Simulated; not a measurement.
# How long does CCSD(T) take for CH3FMgSi?

CH3FMgSi has 7 atoms, and is taken here as neutral and with spin multiplicity 1. A run at the CCSD(T)/def2-TZVPP level (178 basis functions) finished in 77 s, on 2 threads of an Arm Neoverse V1. Every run below took under five minutes.

Neighbour distances include: Mg–F 1.76 Å, Si–C 1.70 Å, Mg–C 2.03 Å, Si–H 1.48 to 1.49 Å. Single points, computed with an electronic-structure code. Settings: def2-TZVPP (178 functions). Each one ran with 2 threads of an Arm Neoverse V1.
- PBE-D4: 2.2 s; energy −628.98569 hartree
- r²SCAN-D4: 4.4 s; energy −629.28749 hartree
- B3LYP-D4: 2.8 s; energy −629.46081 hartree
- PBE0-D4: 3.0 s; energy −629.03228 hartree, HOMO–LUMO gap 5.28 eV
- ωB97M-V: 11 s; energy −629.32695 hartree
- CCSD(T) (8 frozen orbitals): 77 s; energy −628.46379 hartree, correlation energy −0.79359 hartree

At the same numerical settings on the same kind of machine, r²SCAN-D4 took about 1.9 times as long as PBE-D4, ωB97M-V about 4.7 times and CCSD(T) about 34 times.

The CCSD(T) run was launched with `dft run in.yaml --threads 2 --pin off --events-out ev --progress --plain --max-ram 4352MiB`.

Each time is the wall time of a single run on a shared host, where other jobs can slow it. The times of the program are those of a development build of December 2026. Unless noted, its times include a search for a lower state from other starts. The results hold for the settings shown, and need not be converged.
